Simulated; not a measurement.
# Li14P2N6O3: results and run times by method

The system is a periodic cell of composition Li14P2N6O3. A run at the r²SCAN level (25 atoms, 5×5×3 k mesh) finished in 67 s, on 1 thread of an Arm Neoverse V1. Every run below took under five minutes.

Cell: 25 atoms, space group P-3, edges of 5.699, 5.699 and 8.072 Å, angles of 90°, 90° and 120°, 9.08 Å³ per atom. Single points with forces, stress, populations and field gradients, computed with an electronic-structure code. Settings: a 5×5×3 k mesh; no spin polarisation. Each one ran with 1 thread of an Arm Neoverse V1.

| Method | Basis | Gap (eV) | Pressure (GPa) | Largest force (eV/Å) | Wall time | Notes |
| --- | --- | --- | --- | --- | --- | --- |
| PBE | PAW, 420 eV | 3.65 | −0.6 | 0.170 | 30 s |  |
| r²SCAN | PAW, 500 eV | 4.16 | −3.6 | 0.233 | 67 s | also fields on a grid |

No ratio is drawn from the two times, since the runs differ in settings.

The r²SCAN run was launched with `dft run input.yaml --threads 1 --pin off --max-ram 2560MiB --backend cpu --events-out ev --progress --plain --runs-dir out`.

Each time is the wall time of a single run on a host shared with other jobs, which makes it rough. The program was a development build of December 2026, and later builds may differ in speed. Gaps are read on the k mesh, which can miss the band edges. Results belong to these settings; their convergence is not shown here.
